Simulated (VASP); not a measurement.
The cost of calculations on Ca8F16

The system is a supercell of composition Ca8F16 with a charge of +1 per cell. A run at the PBE0 level (24 atoms, 1×1×1 k mesh) took 8.2 min in VASP, on one NVIDIA H100 GPU and 1 MPI rank on an AMD EPYC 7R13 (Zen 3).

Cell: 24 atoms, edges of 7.793 Å, angles of 60°, 13.94 Å³ per atom. Single point with forces, stress and populations, run with VASP 6.6.1. Settings: plane waves to 520 eV with PAW (Ca_sv, F); a 1×1×1 k mesh; spin-polarised; total moment held. PBE0 (PRECFOCK = Fast) took 8.2 min on one NVIDIA H100 GPU and 1 MPI rank on an AMD EPYC 7R13 (Zen 3). Result: largest force 0.075 eV/Å, net moment 1.00 μB.

The time of PBE0 includes a first step with PBE, which took 1.7 min.

Starting cell: 24 atoms, edges of 7.793 Å, angles of 60°, 13.94 Å³ per atom. Its atoms' positions may differ from those above. Relaxation of the atoms, computed with VASP 6.6.1. Further output: populations. Settings: plane waves to 520 eV with PAW (Ca_sv, F); a 1×1×1 shifted k mesh; spin-polarised; total moment held. PBE took 17 min with 4 MPI ranks on an Intel Xeon Platinum 8488C (Sapphire Rapids). Result: net moment 1.00 μB.

Each step of the PBE0 run was launched with:
    mpirun -np 1 vasp_gam > vasp.out

Each time is the wall time of a single run on a shared host, where other jobs can slow it. Other jobs may have used the GPU too. The 1×1×1 mesh is coarse, and a denser one would cost more. The results hold for the settings shown, and need not be converged.
